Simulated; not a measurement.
# C10H10Cl4N2Sn: results and run times by method

C10H10Cl4N2Sn has 27 atoms, and is taken here as neutral and with spin multiplicity 1. A run at the CCSD(T)/def2-SVP level (316 basis functions) needed 35 s, on one NVIDIA H100 GPU and 2 threads of an AMD EPYC 7R13 (Zen 3), building on an earlier run. Every run below took under a minute.

Neighbour distances include: Sn–Cl 2.40 to 2.45 Å, Sn–N 2.38 Å, C–N 1.35 Å, C–C 1.40 Å. Single points, run with an electronic-structure code. Hardware for each run: one NVIDIA H100 GPU and 2 threads of an AMD EPYC 7R13 (Zen 3).

| Method | Basis | Energy (hartree) | Correlation energy (hartree) | HOMO–LUMO gap (eV) | Dipole (D) | Wall time | Notes |
| --- | --- | --- | --- | --- | --- | --- | --- |
| PBE-D4 | def2-SVP (316 functions) | −2549.62016 | – | 3.16 | – | 8.5 s | no search from other starts; core potential; started from an earlier run |
| r²SCAN-D4 | def2-TZVP (630 functions) | −2551.82559 | – | 3.83 | 11.72 | 15 s | no search from other starts; density fitting; core potential; started from an earlier run; also forces |
| HF | STO-3G (133 functions) | −8269.27557 | – | 13.07 | – | 9.5 s | no search from other starts |
| PBE0-D4 | def2-SVP (316 functions) | −2549.81612 | – | 5.50 | – | 13 s | no search from other starts; core potential; started from an earlier run |
| MP2 | def2-mTZVPP (432 functions) | −2547.65870 | −2.53779 | – | – | 17 s | 36 frozen orbitals; density fitting; core potential; also forces |
| RPA@PBE | def2-SVP (316 functions) | −2547.41834 | −3.56528 | – | – | 14 s | 36 frozen orbitals; no search from other starts; core potential; started from an earlier run |
| CCSD(T) | def2-SVP (316 functions) | −2546.48141 | −2.47838 | – | – | 35 s | 36 frozen orbitals; no search from other starts; core potential; started from an earlier run |

No ratio to PBE-D4/def2-SVP is drawn for the higher levels, because of different settings or a start from an earlier run. A busy host probably lengthened several of these runs.

The CCSD(T)/def2-SVP run was launched with `dft run in.yaml --threads 2 --pin off --events-out ev --progress --plain --max-ram 32768MiB --backend cuda --devices 0, --max-vram 18GiB`.

Each time is the wall time of a single run on a shared host, where other jobs can slow it. Other jobs may have used the GPU too. The program was a development build of December 2026, and later builds may differ in speed. Unless noted, its times include a search for a lower state from other starts. The results hold for the settings shown, and need not be converged.
